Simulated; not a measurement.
# What PBEsol and PBE0-DH cost for AlBNH2Cl

AlBNH2Cl has 6 atoms, and is taken here with a charge of −1 and with spin multiplicity 2. A run at the PBE0-DH/aug-cc-pVTZ level (238 basis functions) needed 7.1 min, on 2 threads of an Arm Neoverse V1. Every run below took under ten minutes.

Neighbour distances include: Al–Cl 2.09 Å, Al–N 1.80 Å, Al–B 1.99 Å, B–N 1.40 Å. Single points with forces, computed with an electronic-structure code. Settings: unrestricted. Each run used 2 threads of an Arm Neoverse V1.
- PBEsol-D3(BJ)-ATM (def2-TZVP, 148 functions): 28 s; energy −781.60390 hartree
- PBE0-DH (aug-cc-pVTZ, 238 functions; 12 frozen orbitals): 7.1 min; energy −783.15779 hartree

No cost ratio is given, since the runs differ in settings.

The PBE0-DH/aug-cc-pVTZ run was launched with `dft run in.yaml --threads 2 --pin off --events-out ev --progress --plain --max-ram 4352MiB`.

Times are wall-clock times, each measured once on a shared host, where other jobs can slow it. The program was a development build of December 2026, and later builds may differ in speed. Unless noted, its times include a search for a lower state from other starts. Results belong to these settings; their convergence is not shown here.
